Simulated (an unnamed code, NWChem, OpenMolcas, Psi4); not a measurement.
Timings for C2H6S2: PBE, CCSD(T) and more

C2H6S2 has 10 atoms, and is taken here with a charge of +1 and with spin multiplicity 2. A run at the CCSD(T)/cc-pVDZ level (94 basis functions) needed 2.1 min in the unnamed code, on 1 thread of an Arm Neoverse V1.

Neighbour distances: S–S 2.03 Å, C–S 1.80 Å, C–H 1.09 Å. Single points, computed with the unnamed code. Settings: cc-pVDZ (94 functions); unrestricted. Hardware for each run: 1 thread of an Arm Neoverse V1.

Method   Energy (hartree)  Correlation energy (hartree)  Wall time  Notes
PBE      −875.43780        –                             20 s
SVWN5    −872.38799        –                             10 s
r²SCAN   −875.78567        –                             59 s
HF       −873.99516        –                             15 s
B3LYP    −875.92322        –                             38 s
PBE0     −875.51304        –                             28 s
ωB97M-V  −875.78362        –                             4.8 min
B2PLYP   −875.50546        –                             59 s       12 frozen orbitals
MP2      −874.52353        −0.52837                      11 s       12 frozen orbitals
RPA@PBE  −874.88166        −0.93728                      32 s       12 frozen orbitals
CCSD(T)  −874.60522        −0.61006                      2.1 min    12 frozen orbitals

No ratio to PBE is drawn for the higher levels, because of different settings or searches for a lower state. MP2 gives 87 % of the correlation energy of CCSD(T). The T1 diagnostic reaches 0.057, so coupled cluster is less dependable here than usual.

The geometry is the same as above. Single points, computed with Psi4 1.11. Settings: cc-pVDZ (94 functions); unrestricted.

Method      Energy (hartree)  Correlation energy (hartree)  Hardware                                               Notes
PBE         −875.43780        –                             1 thread, Intel Xeon Platinum 8488C (Sapphire Rapids)
r²SCAN      −875.78572        –                             1 thread, Intel Xeon at 2.7 GHz                        also forces
HF          −873.98465        –                             1 thread, Intel Xeon 6975P-C (Granite Rapids)          also forces
HSE06       −875.55380        –                             1 thread, Intel Xeon Platinum 8488C (Sapphire Rapids)
DSD-PBEP86  −875.05197        –                             1 thread, AMD EPYC 9R45 (Zen 5)                        12 frozen orbitals; density fitting for correlation
MP2         −874.52655        −0.54190                      1 thread, Intel Xeon 6975P-C (Granite Rapids)          12 frozen orbitals
MP3         −874.57663        −0.59197                      1 thread, Intel Xeon 6975P-C (Granite Rapids)          12 frozen orbitals
CCSD        −874.58527        −0.60061                      1 thread, AMD EPYC 9R45 (Zen 5)                        12 frozen orbitals

MP2 gives 90 % of the correlation energy of CCSD.

The geometry is the same as above. Single points, run with NWChem 7.3.0. Settings: cc-pVDZ (94 functions); unrestricted.

Method  Energy (hartree)  Correlation energy (hartree)  Hardware                                               Notes
PBE     −875.43780        –                             1 thread, Intel Xeon Platinum 8488C (Sapphire Rapids)
r²SCAN  −875.78570        –                             1 thread, AMD EPYC 7R43 (Zen 3)
PBE0    −875.51304        –                             1 thread, AMD EPYC 7R43 (Zen 3)
B2PLYP  −875.50851        –                             1 thread, Intel Xeon Platinum 8259CL (Cascade Lake)    12 frozen orbitals
MP2     −874.52353        −0.52837                      1 thread, AMD EPYC 7R13 (Zen 3)                        12 frozen orbitals

The geometry is the same as above. Single points, computed with OpenMolcas 26.06. Settings: cc-pVDZ (94 functions); unrestricted. Each run used 1 thread of an Arm Neoverse V2.

Method  Energy (hartree)
PBE     −875.43780
r²SCAN  −875.78563
HF      −873.98465
B3LYP   −875.92322

The CCSD(T) run was launched with:
    dft run molecule.yaml --threads 1 --pin off --max-ram 3480MiB --events-out events.jsonl --progress --plain --runs-dir runs

Each time is the wall time of a single run on a host shared with other jobs, which makes it rough. The times of the unnamed code are those of a development build of December 2026. Unless noted, its times include a search for a lower state from other starts. Results belong to these settings; their convergence is not shown here.
